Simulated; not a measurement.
What HF and r²SCAN cost for GeSi2H2O

GeSi2H2O (SMILES O1[Si]#[Ge][SiH2]1) has 6 atoms, and is taken here as neutral and with spin multiplicity 3, which need not be its ground state. A run at the r²SCAN-D4/def2-SVP level (92 basis functions) finished in 4.8 s, on 2 threads of an Intel Xeon Platinum 8259CL (Cascade Lake). Every run below took under ten seconds.

Neighbour distances: Ge–Si 2.39 to 2.44 Å, Si–O 1.62 to 1.70 Å, Si–H 1.47 Å. Single points, run with an electronic-structure code. Settings: unrestricted. Each run used 2 threads of an Intel Xeon Platinum 8259CL (Cascade Lake).

Method     Basis                    Energy (hartree)  Wall time  Notes
r²SCAN-D4  def2-SVP (92 functions)  −2731.80791       4.8 s      no search from other starts
HF         STO-3G (43 functions)    −2697.91997       1.3 s

No cost ratio is given, since the runs differ in settings.

The r²SCAN-D4/def2-SVP run was launched with:
    dft run input.yaml --threads 2 --pin off --max-ram 4350MiB --events-out events.jsonl --progress --plain --runs-dir runs

Times are wall-clock times, each measured once on a shared host, where other jobs can slow it. The program was a development build of December 2026, and later builds may differ in speed. Unless noted, its times include a search for a lower state from other starts. The results hold for the settings shown, and need not be converged.
